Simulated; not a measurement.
# VFe2Al at 2 levels of theory: results, times and hardware

The system is a crystal of composition VFe2Al. A relaxation of cell and atoms at the r²SCAN level (4 atoms, 14×14×14 k mesh) took 82 s, on 1 thread of an Arm Neoverse V1. Every run below took under five minutes.

Starting cell: 4 atoms, space group Fm-3m, edges of 4.032 Å, angles of 60°, 11.59 Å³ per atom. Relaxation of cell and atoms, computed with an electronic-structure code. Settings: plane waves to 500 eV with PAW; a 14×14×14 k mesh; no spin polarisation. r²SCAN took 82 s on 1 thread of an Arm Neoverse V1. Result: relaxed volume 11.31 Å³/atom, gap 0.17 eV.

Starting cell: 4 atoms, space group Fm-3m, edges of 4.000 Å, angles of 60°, 11.32 Å³ per atom. Relaxation of cell and atoms, run with an electronic-structure code. Settings: plane waves to 420 eV with PAW; a 6×6×6 k mesh; no spin polarisation. PBE took 6.5 s on 1 thread of an Arm Neoverse V1. Result: relaxed volume 11.59 Å³/atom, no gap.

The r²SCAN run was launched with `dft run input.yaml --threads 1 --pin off --max-ram 2560MiB --backend cpu --events-out ev --progress --plain --runs-dir out`.

Times are wall-clock times, each measured once on a shared host, where other jobs can slow it. The program was a development build of December 2026, and later builds may differ in speed. Gaps are read on the k mesh, which can miss the band edges. Results belong to these settings; their convergence is not shown here.
